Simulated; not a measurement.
# How long does r²SCAN take for AlSiH2OF?

AlSiH2OF (SMILES [F][Al]1[O][SiH2]1) has 6 atoms, and is taken here as neutral and with spin multiplicity 1. A run at the r²SCAN-D4/def2-SVP level (74 basis functions) finished in 3.3 s, on 1 thread of an Intel Xeon at 2.5 GHz (Skylake/Cascade Lake). Every run below took under ten seconds.

Neighbour distances include: Al–Si 2.36 Å, Al–F 1.66 Å, Si–O 1.62 Å, Al–O 1.84 Å. Single points, run with an electronic-structure code. Hardware for each run: 1 thread of an Intel Xeon at 2.5 GHz (Skylake/Cascade Lake).

| Method | Basis | Energy (hartree) | Wall time | Notes |
| --- | --- | --- | --- | --- |
| r²SCAN-D4 | def2-SVP (74 functions) | −707.84189 | 3.3 s | no search from other starts |
| HF | STO-3G (30 functions) | −697.60902 | 0.45 s |  |

No cost ratio is given, since the runs differ in settings.

The r²SCAN-D4/def2-SVP run was launched with `dft run input.yaml --threads 1 --pin off --max-ram 2610MiB --events-out events.jsonl --progress --plain --runs-dir runs`.

Times are wall-clock times, each measured once on a host shared with other jobs, which makes it rough. The program was a development build of December 2026, and later builds may differ in speed. Unless noted, its times include a search for a lower state from other starts. Results belong to these settings; their convergence is not shown here.
